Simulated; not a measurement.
# How long does r²SCAN take for CCl2FSi?

CCl2FSi (SMILES F[C+]=[Si](Cl)Cl) has 5 atoms, and is taken here with a charge of +1 and with spin multiplicity 1. A run at the r²SCAN-D4/def2-SVP level (82 basis functions) finished in 2.1 s, on 1 thread of an Intel Xeon Platinum 8259CL (Cascade Lake).

Neighbour distances: Si–Cl 1.93 to 1.97 Å, Si–C 1.85 Å, C–F 1.27 Å. Single points, computed with an electronic-structure code. Hardware for each run: 1 thread of an Intel Xeon Platinum 8259CL (Cascade Lake).

| Method | Basis | Energy (hartree) | HOMO–LUMO gap (eV) | Wall time | Notes |
| --- | --- | --- | --- | --- | --- |
| r²SCAN-D4 | def2-SVP (82 functions) | −1346.82738 | 1.41 | 2.1 s | no search from other starts |
| HF | STO-3G (37 functions) | −1329.90072 | – | 0.36 s |  |

No ratio is drawn from the two times, since the runs differ in settings.

The r²SCAN-D4/def2-SVP run was launched with `dft run input.yaml --threads 1 --pin off --max-ram 2610MiB --events-out events.jsonl --progress --plain --runs-dir runs`.

Each time is the wall time of a single run on a shared host, where other jobs can slow it. The program was a development build of December 2026, and later builds may differ in speed. Unless noted, its times include a search for a lower state from other starts. Results belong to these settings; their convergence is not shown here.
